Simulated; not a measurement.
How long does CCSD(T) take for Tl6?

Tl6 has 6 atoms, and is taken here as neutral and with spin multiplicity 1. A run at the CCSD(T)/def2-SVP level (156 basis functions) took 2.9 min, on 4 threads of an Arm Neoverse V1, building on an earlier run. Every run below took under five minutes.

Neighbour distances: Tl–Tl 2.97 to 3.10 Å. Single points, run with an electronic-structure code. Settings: no search from other starts; core potential; started from an earlier run. Each run used 4 threads of an Arm Neoverse V1.

Method     Basis                      Energy (hartree)  Correlation energy (hartree)  HOMO–LUMO gap (eV)  Dipole (D)  Wall time  Notes
PBE-D4     def2-TZVP (300 functions)  −1035.51143       –                             0.74                2.10        10 s       also forces
r²SCAN-D4  def2-TZVP (300 functions)  −1035.74241       –                             0.91                –           17 s
B3LYP-D4   def2-TZVP (300 functions)  −1035.66742       –                             1.44                –           18 s
HSE06-D4   def2-TZVP (300 functions)  −1035.26536       –                             1.06                –           18 s
PBE0-D4    def2-TZVP (300 functions)  −1035.26425       –                             1.70                –           25 s
MP2        def2-TZVP (300 functions)  −1031.48726       −2.33186                      –                   –           33 s       24 frozen orbitals
CCSD(T)    def2-SVP (156 functions)   −1029.72950       −0.58790                      –                   –           2.9 min    24 frozen orbitals

No ratio to PBE-D4/def2-TZVP is drawn for the higher levels, since the runs differ in settings.

The CCSD(T)/def2-SVP run was launched with:
    dft run in.yaml --threads 4 --pin off --events-out ev --progress --plain --max-ram 4787MiB

Each time is the wall time of a single run on a shared host, where other jobs can slow it. The program was a development build of December 2026, and later builds may differ in speed. Results belong to these settings; their convergence is not shown here.
